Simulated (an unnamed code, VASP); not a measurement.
# What r²SCAN cost for In3Al6P3

The system is an interface cell of composition In3Al6P3. A relaxation of the atoms and part of the cell at the r²SCAN level (12 atoms, 8×8×2 k mesh) took 3.5 min in the unnamed code, on 8 threads of an Arm Neoverse V2.

Cell: 12 atoms, edges of 4.121, 4.121 and 15.275 Å, angles of 90°. Single point with forces, stress and fields on a grid, run with VASP 6.6.1. Settings: plane waves to 400 eV with PAW (Al, In_d, P); a 9×9×2 k mesh; no spin polarisation; LDA, with 1 MPI rank on an AMD EPYC (Zen 5). Result: no gap.

Another structure of this composition, at the start: 12 atoms, edges of 4.177, 4.177 and 15.177 Å, angles of 90°. Relaxation of the atoms and part of the cell, run with the unnamed code. Further output: populations and fields on a grid. Settings: plane waves to 500 eV with PAW; an 8×8×2 k mesh; no spin polarisation. r²SCAN took 3.5 min on 8 threads of an Arm Neoverse V2. Result: no gap.

The r²SCAN run was launched with `dft run input.yaml --threads 8 --pin off --max-ram 20480MiB --backend cpu --events-out ev --progress --plain --runs-dir out`.

Each time is the wall time of a single run on a shared host, where other jobs can slow it. The unnamed code was a development build of December 2026, and later builds may differ in speed. Results belong to these settings; their convergence is not shown here.
